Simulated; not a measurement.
# The cost of calculations on Ag16Ga16S31

The system is a supercell of composition Ag16Ga16S31. A run at the HSE06 level (63 atoms, 1×1×1 shifted k mesh) took 27 s, on one NVIDIA GB200 GPU and 8 threads of an Arm Neoverse V2. Every run below took under a minute.

Cell: 63 atoms, edges of 11.304, 11.304 and 10.496 Å, angles of 90°, 21.29 Å³ per atom. Single point with forces, populations and analysis of states, run with an electronic-structure code. Settings: plane waves to 420 eV with PAW; a 1×1×1 shifted k mesh; no spin polarisation; symmetry off. HSE06 took 27 s on one NVIDIA GB200 GPU and 8 threads of an Arm Neoverse V2. Result: gap 1.91 eV, largest force 0.458 eV/Å.

Starting cell: 63 atoms, edges of 11.304, 11.304 and 10.496 Å, angles of 90°, 21.29 Å³ per atom. Its atoms' positions may differ from those above. Relaxation of the atoms, run with an electronic-structure code. Further output: populations. Settings: plane waves to 420 eV with PAW; a 1×1×1 shifted k mesh; no spin polarisation; symmetry off. PBEsol took 7.5 s on one NVIDIA GB200 GPU and 8 threads of an Arm Neoverse V2. Result: gap 1.01 eV.

The HSE06 run was launched with `dft run in.yaml --threads 8 --pin off --max-ram 118750MiB --runs-dir r --events-out ev --progress --plain --backend cuda --devices 0, --max-vram 170GiB`.

Times are wall-clock times, each measured once on a host shared with other jobs, which makes it rough. Other jobs may have used the GPU too. The program was a development build of December 2026, and later builds may differ in speed. Gaps lie between the cell's highest filled and lowest empty level on the k mesh. The results hold for the settings shown, and need not be converged.
